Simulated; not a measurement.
# The cost of calculations on CHFOSn

CHFOSn (SMILES F[CH]1[O][Sn]1) has 5 atoms, and is taken here as neutral and with spin multiplicity 1. A run at the r²SCAN-D4/def2-SVP level (73 basis functions) took 1.5 s, on 1 thread of an Intel Xeon Platinum 8375C (Ice Lake). Every run below took under ten seconds.

Neighbour distances include: Sn–O 2.05 Å, Sn–C 2.19 Å, C–F 1.39 Å, C–O 1.38 Å. Single points, run with an electronic-structure code. Each run used 1 thread of an Intel Xeon Platinum 8375C (Ice Lake).

| Method | Basis | Energy (hartree) | HOMO–LUMO gap (eV) | Wall time | Notes |
| --- | --- | --- | --- | --- | --- |
| r²SCAN-D4 | def2-SVP (73 functions) | −427.85039 | 1.73 | 1.5 s | no search from other starts; core potential |
| HF | STO-3G (43 functions) | −6173.09635 | – | 0.70 s |  |

No cost ratio is given, since the runs differ in settings.

The r²SCAN-D4/def2-SVP run was launched with `dft run input.yaml --threads 1 --pin off --max-ram 2610MiB --events-out events.jsonl --progress --plain --runs-dir runs`.

Each time is the wall time of a single run on a host shared with other jobs, which makes it rough. The times of the program are those of a development build of December 2026. Unless noted, its times include a search for a lower state from other starts. The results hold for the settings shown, and need not be converged.
